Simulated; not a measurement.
# How long does r²SCAN take for Sr3Ta?

The system is a crystal of composition Sr3Ta. A relaxation of cell and atoms at the r²SCAN level (4 atoms, 6×6×6 k mesh) finished in 62 s, on 1 thread of an Intel Xeon 6975P-C (Granite Rapids). Every run below took under five minutes.

Starting cell: 4 atoms, space group I4/mmm, edges of 5.655 Å, angles of 132.8°, 132.8° and 68.9°, 23.88 Å³ per atom. Relaxation of cell and atoms, run with an electronic-structure code. Settings: plane waves to 500 eV with PAW; a 6×6×6 k mesh; no spin polarisation. r²SCAN took 62 s on 1 thread of an Intel Xeon 6975P-C (Granite Rapids). Result: relaxed volume 36.88 Å³/atom, no gap.

Starting cell: 4 atoms, space group I4/mmm, edges of 5.638 Å, angles of 132.8°, 132.8° and 69°, 23.67 Å³ per atom. Relaxation of cell and atoms, run with an electronic-structure code. Settings: plane waves to 420 eV with PAW; a 6×6×6 k mesh; no spin polarisation. PBEsol took 23 s on 1 thread of an Arm Neoverse V2. Result: relaxed volume 33.80 Å³/atom, no gap.

The r²SCAN run was launched with `dft run input.yaml --threads 1 --pin off --max-ram 2560MiB --backend cpu --events-out ev --progress --plain --runs-dir out`.

Each time is the wall time of a single run on a host shared with other jobs, which makes it rough. The times of the program are those of a development build of December 2026. Results belong to these settings; their convergence is not shown here.
